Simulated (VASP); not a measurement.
The cost of calculations on CeIr2B2C

The system is a crystal of composition CeIr2B2C. A run at the PBE0 level (6 atoms, 3×3×3 k mesh) finished in 34 min in VASP, with 1 MPI rank on an AMD EPYC (Zen 5).

Cell: 6 atoms, space group I4/mmm, edges of 3.899, 3.899 and 5.927 Å, angles of 70.8°, 70.8° and 90°, 13.29 Å³ per atom. Single points with forces and stress, computed with VASP 6.6.1. Settings: no spin polarisation.

Method  Basis                       k mesh  Gap (eV)  Pressure (GPa)  Largest force (eV/Å)  Wall time  Hardware
PBE     PAW (B, C, Ce, Ir), 600 eV  6×6×6   none      −6.8            0.233                 1.7 min    1 MPI rank, AMD EPYC 7R13 (Zen 3)
PBE0    PAW (B, C, Ce, Ir), 520 eV  3×3×3   none      −14.8           0.166                 34 min     1 MPI rank, AMD EPYC (Zen 5)

No cost ratio is given, since the runs differ in hardware and settings. The time of PBE0 includes a first step with PBE, which took 25 s.

Each step of the PBE0 run was launched with:
    mpirun -np 1 vasp_std > vasp.out

Times are wall-clock times, each measured once on a host shared with other jobs, which makes it rough. The 3×3×3 mesh is coarse, and a denser one would cost more. Results belong to these settings; their convergence is not shown here.
